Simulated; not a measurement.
# Timings for CsMgCl3: PBEsol and r²SCAN

The system is a crystal of composition CsMgCl3. A relaxation of cell and atoms at the r²SCAN+rVV10 level (10 atoms, 4×4×4 k mesh) needed 53 s, on 4 threads of an Arm Neoverse V2. Every run below took under a minute.

Starting cell: 10 atoms, space group R-3, edges of 8.377 Å, angles of 48.3°, 30.07 Å³ per atom. Relaxation of cell and atoms, computed with an electronic-structure code. Further output: fields on a grid. Settings: plane waves to 500 eV with PAW; a 4×4×4 k mesh; no spin polarisation. r²SCAN+rVV10 took 53 s on 4 threads of an Arm Neoverse V2. Result: relaxed volume 30.18 Å³/atom, gap 5.76 eV.

Starting cell: 10 atoms, space group R-3, edges of 7.836 Å, angles of 53°, 28.47 Å³ per atom. Relaxation of cell and atoms, run with an electronic-structure code. Further output: fields on a grid. Settings: plane waves to 420 eV with PAW; a 4×4×4 k mesh; no spin polarisation. PBEsol took 26 s on 4 threads of an Arm Neoverse V2. Result: relaxed volume 30.07 Å³/atom, gap 5.06 eV.

The r²SCAN+rVV10 run was launched with `dft run input.yaml --threads 4 --pin off --max-ram 4608MiB --backend cpu --events-out ev --progress --plain --runs-dir out`.

Each time is the wall time of a single run on a shared host, where other jobs can slow it. The program was a development build of December 2026, and later builds may differ in speed. Gaps are read on the k mesh, which can miss the band edges. Results belong to these settings; their convergence is not shown here.
